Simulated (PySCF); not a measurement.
# C7H9BO: results and run times by method

C7H9BO (SMILES Bc1cccc(OC)c1) has 18 atoms, and is taken here as neutral and with spin multiplicity 1. A TDDFT calculation at the PBE0/def2-SVPD level (255 basis functions) took 59 s in PySCF, on 1 thread of an Intel Xeon Platinum 8488C (Sapphire Rapids). Every run below took under five minutes.

Neighbour distances include: C–O 1.36 to 1.41 Å, C–C 1.38 to 1.40 Å, B–C 1.55 Å, C–H 1.08 to 1.10 Å. TDDFT calculations with polarisability, computed with PySCF 2.14.0 (with in-house routines). Settings: def2-SVPD (255 functions); density fitting. Each run used 1 thread of an Intel Xeon Platinum 8488C (Sapphire Rapids).

| Method | Lowest singlet excitation (eV) | HOMO–LUMO gap (eV) | Wall time | Notes |
| --- | --- | --- | --- | --- |
| LDA | 3.17 | 2.78 | 53 s | 3 singlets and 2 triplets |
| PBE0 | 3.90 | 4.73 | 59 s | 6 singlets and 2 triplets; also fields on a grid |

No cost ratio is given, since the runs differ in settings.

Times are wall-clock times, each measured once on a shared host, where other jobs can slow it. Results belong to these settings; their convergence is not shown here.
